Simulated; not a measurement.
# The cost of calculations on CHAlNSe

CHAlNSe (SMILES [N]1[CH]2[Se][Al]12) has 5 atoms, and is taken here as neutral and with spin multiplicity 2. A run at the r²SCAN-D4/def2-SVP level (83 basis functions) finished in 6.6 s, on 1 thread of an Arm Neoverse V1.

Neighbour distances include: Al–Se 2.42 Å, C–Se 1.96 Å, Al–N 1.85 Å, Al–C 2.27 Å. Single points, run with an electronic-structure code. Settings: unrestricted. Each one ran with 1 thread of an Arm Neoverse V1.
- r²SCAN-D4 (def2-SVP, 83 functions; no search from other starts): 6.6 s; energy −2736.90165 hartree
- HF (STO-3G, 38 functions): 1.5 s; energy −2704.27506 hartree

No cost ratio is given, since the runs differ in settings. ⟨S²⟩ of the unrestricted determinant reaches 0.96, against 0.75 for a pure spin state.

The r²SCAN-D4/def2-SVP run was launched with `dft run input.yaml --threads 1 --pin off --max-ram 2610MiB --events-out events.jsonl --progress --plain --runs-dir runs`.

Each time is the wall time of a single run on a shared host, where other jobs can slow it. The program was a development build of December 2026, and later builds may differ in speed. Unless noted, its times include a search for a lower state from other starts. The results hold for the settings shown, and need not be converged.
